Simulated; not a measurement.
# Timings for C4H8BF: HF and r²SCAN

C4H8BF (SMILES C=C(BF)CC) has 14 atoms, and is taken here as neutral and with spin multiplicity 1. A run at the r²SCAN-D4/def2-SVP level (124 basis functions) finished in 2.4 s, on 2 threads of an Intel Xeon at 2.7 GHz.

Neighbour distances include: B–F 1.32 Å, C–C 1.34 to 1.53 Å, B–C 1.56 Å, C–H 1.08 to 1.09 Å. Single points, run with an electronic-structure code. Hardware for each run: 2 threads of an Intel Xeon at 2.7 GHz.

| Method | Basis | Energy (hartree) | Wall time | Notes |
| --- | --- | --- | --- | --- |
| r²SCAN-D4 | def2-SVP (124 functions) | −281.59286 | 2.4 s | no search from other starts |
| HF | STO-3G (38 functions) | −276.71876 | 0.28 s |  |

No cost ratio is given, since the runs differ in settings.

The r²SCAN-D4/def2-SVP run was launched with `dft run input.yaml --threads 2 --pin off --max-ram 4350MiB --events-out events.jsonl --progress --plain --runs-dir runs`.

Each time is the wall time of a single run on a host shared with other jobs, which makes it rough. The program was a development build of December 2026, and later builds may differ in speed. Unless noted, its times include a search for a lower state from other starts. Results belong to these settings; their convergence is not shown here.
